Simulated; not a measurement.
# BeH2: results and run times by method

The system is a crystal of composition BeH2. A run at the r²SCAN level (12 atoms, 6×6×6 k mesh) finished in 2.3 min, on 1 thread of an Arm Neoverse V2.

Cell: 12 atoms, space group C2, edges of 4.515, 4.515 and 5.724 Å, angles of 113.9°, 113.9° and 88.3°, 8.02 Å³ per atom. Single points with forces, stress, bands on a path, DOS, populations and fields on a grid, computed with an electronic-structure code. Settings: a 6×6×6 k mesh; no spin polarisation. Hardware for each run: 1 thread of an Arm Neoverse V2.
- PBE (plane waves to 420 eV with PAW): 72 s; gap 4.34 eV, pressure 0.0 GPa, largest force 0.004 eV/Å
- r²SCAN (plane waves to 500 eV with PAW): 2.3 min; gap 4.81 eV, pressure −0.8 GPa, largest force 0.086 eV/Å

No cost ratio is given, since the runs differ in settings.

The r²SCAN run was launched with `dft run input.yaml --threads 1 --pin off --max-ram 2560MiB --backend cpu --events-out ev --progress --plain --runs-dir out`.

Each time is the wall time of a single run on a host shared with other jobs, which makes it rough. The times of the program are those of a development build of December 2026. Gaps are read on the k mesh, which can miss the band edges. Results belong to these settings; their convergence is not shown here.
